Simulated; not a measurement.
# How long does r²SCAN take for SnGeH3F?

SnGeH3F (SMILES [F][GeH]=[SnH2]) has 6 atoms, and is taken here as neutral and with spin multiplicity 1. A run at the r²SCAN-D4/def2-SVP level (87 basis functions) took 1.3 s, on 1 thread of an Intel Xeon 6975P-C (Granite Rapids). Every run below took under ten seconds.

Neighbour distances: Sn–Ge 2.71 Å, Ge–F 1.79 Å, Sn–H 1.77 to 1.78 Å, Ge–H 1.63 Å. Single points, computed with an electronic-structure code. Each run used 1 thread of an Intel Xeon 6975P-C (Granite Rapids).
- r²SCAN-D4 (def2-SVP, 87 functions; no search from other starts; core potential): 1.3 s; energy −2392.61037 hartree, HOMO–LUMO gap 1.92 eV
- HF (STO-3G, 53 functions): 0.48 s; energy −8114.72023 hartree

No cost ratio is given, since the runs differ in settings.

The r²SCAN-D4/def2-SVP run was launched with `dft run input.yaml --threads 1 --pin off --max-ram 2610MiB --events-out events.jsonl --progress --plain --runs-dir runs`.

Times are wall-clock times, each measured once on a host shared with other jobs, which makes it rough. The program was a development build of December 2026, and later builds may differ in speed. Unless noted, its times include a search for a lower state from other starts. The results hold for the settings shown, and need not be converged.
